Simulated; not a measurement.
# CH8SSi3: results and run times by method

CH8SSi3 (SMILES [SiH3]C1([SiH3])[SiH2]S1) has 13 atoms, and is taken here as neutral and with spin multiplicity 1. A run at the CCSD(T)/def2-TZVPP level (311 basis functions) finished in 11 min, on 4 threads of an Arm Neoverse V2.

Neighbour distances: Si–S 2.09 Å, C–S 1.90 Å, Si–C 1.84 to 1.86 Å, Si–H 1.48 to 1.49 Å. Single points, run with an electronic-structure code. Each one ran with 4 threads of an Arm Neoverse V2.

| Method | Basis | Energy (hartree) | Correlation energy (hartree) | HOMO–LUMO gap (eV) | Dipole (D) | Wall time | Notes |
| --- | --- | --- | --- | --- | --- | --- | --- |
| PBE-D4 | def2-TZVPP (311 functions) | −1308.96649 | – | 4.29 | 1.52 | 3.8 s | also forces |
| r²SCAN-D4 | def2-TZVPP (311 functions) | −1309.51265 | – | 4.78 | 1.63 | 7.5 s | also forces |
| B3LYP-D4 | def2-TZVPP (311 functions) | −1309.74877 | – | 5.82 | 1.68 | 8.5 s | also forces |
| PBE0-D4 | def2-TZVPP (311 functions) | −1309.09557 | – | 6.26 | – | 5.5 s |  |
| ωB97X-V | def2-TZVPP (311 functions) | −1309.43591 | – | 10.54 | – | 12 s |  |
| B2PLYP | def2-TZVPP (311 functions) | −1309.10745 | – | – | – | 8.5 s | 21 frozen orbitals |
| MP2 | def2-QZVPP (577 functions) | −1307.72535 | −0.77402 | – | – | 33 s | 21 frozen orbitals |
| CCSD(T) | def2-TZVPP (311 functions) | −1307.73717 | −0.82584 | – | – | 11 min | 21 frozen orbitals |

On like hardware and at like settings, r²SCAN-D4/def2-TZVPP took about 2.0 times as long as PBE-D4/def2-TZVPP, and B3LYP-D4/def2-TZVPP about 2.3 times. No ratio to PBE-D4/def2-TZVPP is drawn for the other higher levels, since the runs differ in settings.

The CCSD(T)/def2-TZVPP run was launched with `dft run in.yaml --threads 4 --pin off --events-out ev --progress --plain --max-ram 10444MiB`.

Times are wall-clock times, each measured once on a host shared with other jobs, which makes it rough. The program was a development build of December 2026, and later builds may differ in speed. Unless noted, its times include a search for a lower state from other starts. The results hold for the settings shown, and need not be converged.
